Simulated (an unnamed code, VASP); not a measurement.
C at 4 levels of theory: results, times and hardware

The system is C in a periodic box. A run at the HSE06-D3(BJ) level (1 atom, 1×1×1 k mesh) needed 10 s in the unnamed code, on one NVIDIA H100 GPU and 2 threads of an AMD EPYC 7R13 (Zen 3).

Cell: 1 atom, edges of 10.500, 11.000 and 11.500 Å, angles of 90°. Single points, computed with the unnamed code. Settings: a 1×1×1 k mesh; spin-polarised. Each one ran with one NVIDIA H100 GPU and 2 threads of an AMD EPYC 7R13 (Zen 3).

Method         Basis        Gap (eV)  Net moment (μB)  Wall time  Notes
PBE            PAW, 420 eV  0.51      2.00             11 s       also forces
revPBE-D3(BJ)  PAW, 420 eV  0.61      2.00             3.9 s      also forces
r²SCAN         PAW, 500 eV  1.56      2.00             10 s       also forces
HSE06-D3(BJ)   PAW, 420 eV  –         2.00             10 s

No ratio to PBE is drawn for r²SCAN or HSE06-D3(BJ), since the runs differ in settings.

The cell is the same as above. Single points, run with VASP 6.6.1. Settings: a 1×1×1 k mesh.

Method        Basis            Gap (eV)  Net moment (μB)  Hardware                                                 Notes
PBE           PAW (C), 520 eV  none      –                1 MPI rank, Intel Xeon                                   no spin polarisation
r²SCAN        PAW (C), 580 eV  1.59      2.00             1 MPI rank, Intel Xeon Platinum 8481C (Sapphire Rapids)  spin-polarised; also populations
HSE06-D3(BJ)  PAW (C), 520 eV  1.40      –                1 MPI rank, Intel Xeon                                   no spin polarisation

HSE06-D3(BJ) gives a gap of 1.40 eV where PBE gives none.

Each step of the HSE06-D3(BJ) (VASP) run was launched with:
    mpirun -np 1 vasp_gam > vasp.out

Each time is the wall time of a single run on a host shared with other jobs, which makes it rough. Other jobs may have used the GPU too. The unnamed code was a development build of December 2026, and later builds may differ in speed. Gaps lie between the cell's highest filled and lowest empty level on the k mesh. Results belong to these settings; their convergence is not shown here.
